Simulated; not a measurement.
# What PBE and PBE0 cost for C6H11BF4N2

C6H11BF4N2 has 24 atoms, and is taken here with a charge of −1 and with spin multiplicity 2. A run at the PBE0-D4/def2-SVP level (237 basis functions) finished in 25 s, on 4 threads of an Arm Neoverse V1. Every run below took under a minute.

Neighbour distances: B–F 1.37 to 1.45 Å, C–N 1.34 to 1.47 Å, C–C 1.38 to 1.52 Å, C–H 1.09 to 1.11 Å. No bond of normal length joins C6H11N2 and BF4, which come within 1.90 Å. Single points, run with an electronic-structure code. Settings: def2-SVP (237 functions); unrestricted; no search from other starts. Hardware for each run: 4 threads of an Arm Neoverse V1.
- LDA (started from an earlier run): 15 s; energy −762.75379 hartree
- PBE-D4 (started from an earlier run): 23 s; energy −767.77141 hartree
- PBE0-D4: 25 s; energy −767.81564 hartree

No ratio to PBE-D4 is drawn for PBE0-D4, since the runs differ in settings. The highest filled level lies above zero in at least one run, where the extra charge is then held only by the finite basis.

The PBE0-D4 run was launched with `dft run in.yaml --threads 4 --pin off --events-out ev --progress --plain --max-ram 6963MiB`.

Times are wall-clock times, each measured once on a host shared with other jobs, which makes it rough. The program was a development build of December 2026, and later builds may differ in speed. Results belong to these settings; their convergence is not shown here.
